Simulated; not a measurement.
# The cost of calculations on CH7BGeSi

CH7BGeSi has 11 atoms, and is taken here as neutral and with spin multiplicity 1. A run at the CCSD(T)/def2-SVP level (113 basis functions) finished in 6.6 s, on 2 threads of an Intel Xeon 6975P-C (Granite Rapids). Every run below took under ten seconds.

Neighbour distances include: Ge–Si 2.68 Å, Ge–C 2.21 Å, Si–C 1.84 Å, B–C 1.52 Å. Single points, computed with an electronic-structure code. Each one ran with 2 threads of an Intel Xeon 6975P-C (Granite Rapids).

| Method | Basis | Energy (hartree) | Correlation energy (hartree) | HOMO–LUMO gap (eV) | Dipole (D) | Wall time | Notes |
| --- | --- | --- | --- | --- | --- | --- | --- |
| PBE0 | def2-TZVPD (234 functions) | −2433.17122 | – | 5.31 | 1.76 | 5.7 s | also forces |
| MP2 | def2-TZVPP (250 functions) | −2431.56122 | −0.65498 | – | – | 4.8 s | 16 frozen orbitals |
| CCSD(T) | def2-SVP (113 functions) | −2431.09042 | −0.62480 | – | – | 6.6 s | 16 frozen orbitals |

No ratio to PBE0/def2-TZVPD is drawn for MP2/def2-TZVPP or CCSD(T)/def2-SVP, since the runs differ in settings.

The CCSD(T)/def2-SVP run was launched with `dft run input.yaml --threads 2 --pin off --max-ram 4350MiB --events-out events.jsonl --progress --plain --runs-dir runs`.

Times are wall-clock times, each measured once on a host shared with other jobs, which makes it rough. The program was a development build of December 2026, and later builds may differ in speed. Unless noted, its times include a search for a lower state from other starts. The results hold for the settings shown, and need not be converged.
